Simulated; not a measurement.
# The cost of calculations on AlH4SeO

AlH4SeO has 7 atoms, and is taken here with a charge of +1 and with spin multiplicity 1. A run at the CCSD(T)/def2-TZVPP level (177 basis functions) finished in 37 s, on 2 threads of an Intel Xeon Platinum 8488C (Sapphire Rapids). Every run below took under a minute.

Neighbour distances: Al–Se 2.38 Å, Se–O 1.95 Å, Al–H 1.56 to 1.60 Å, O–H 0.97 to 0.99 Å. Single points, computed with an electronic-structure code. Settings: def2-TZVPP (177 functions). Each run used 2 threads of an Intel Xeon Platinum 8488C (Sapphire Rapids).

| Method | Energy (hartree) | Correlation energy (hartree) | HOMO–LUMO gap (eV) | Wall time | Notes |
| --- | --- | --- | --- | --- | --- |
| PBE-D4 | −2720.78208 | – | – | 1.6 s |  |
| r²SCAN-D4 | −2721.27861 | – | – | 2.7 s |  |
| B3LYP-D4 | −2721.42761 | – | – | 2.2 s |  |
| PBE0-D4 | −2720.87936 | – | 4.49 | 2.5 s |  |
| ωB97M-V | −2721.17640 | – | – | 7.0 s |  |
| CCSD(T) | −2719.35804 | −0.63527 | – | 37 s | 15 frozen orbitals |

On like hardware and at like settings, r²SCAN-D4 took about 1.6 times as long as PBE-D4, ωB97M-V about 4.2 times and CCSD(T) about 22 times.

The CCSD(T) run was launched with `dft run in.yaml --threads 2 --pin off --events-out ev --progress --plain --max-ram 4352MiB`.

Each time is the wall time of a single run on a host shared with other jobs, which makes it rough. The times of the program are those of a development build of December 2026. Unless noted, its times include a search for a lower state from other starts. The results hold for the settings shown, and need not be converged.
